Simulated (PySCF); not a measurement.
# Timings for InSiH4OBr: r²SCAN, MP2 and more

InSiH4OBr (SMILES [SiH3][O][InH][Br]) has 8 atoms, and is taken here as neutral and with spin multiplicity 1. A run at the MP2/def2-SVP level (110 basis functions) finished in 70 s in PySCF, on 1 thread of an Intel Xeon at 2.5 GHz (Skylake/Cascade Lake). Every run below took under five minutes.

Neighbour distances include: In–Br 2.46 Å, In–O 1.97 Å, Si–O 1.63 Å, In–H 1.69 Å. Single points with forces, computed with PySCF 2.14.0. Settings: def2-SVP (110 functions); core potential. Hardware for each run: 1 thread of an Intel Xeon at 2.5 GHz (Skylake/Cascade Lake).
- r²SCAN: 2.5 min; energy −3131.03074 hartree, HOMO–LUMO gap 5.02 eV, dipole 2.33 D
- HF: 45 s; energy −3127.38432 hartree, HOMO–LUMO gap 12.17 eV, dipole 2.52 D
- PBE0: 1.9 min; energy −3130.52588 hartree, HOMO–LUMO gap 6.56 eV, dipole 2.31 D
- TPSSh: 2.4 min; energy −3130.90652 hartree, HOMO–LUMO gap 5.60 eV, dipole 2.24 D
- ωB97X: 2.9 min; energy −3131.07392 hartree, HOMO–LUMO gap 10.72 eV, dipole 2.33 D
- MP2 (19 frozen orbitals): 70 s; energy −3127.98461 hartree, correlation energy −0.60028 hartree

At the same numerical settings on the same kind of machine, PBE0 took about 0.75 times as long as r²SCAN, and MP2 about 0.47 times. A ratio under one can come from fewer iterations or a quieter host.

The MP2 run was launched with `OMP_NUM_THREADS=1 python calc.py`.

Each time is the wall time of a single run on a host shared with other jobs, which makes it rough. The results hold for the settings shown, and need not be converged.
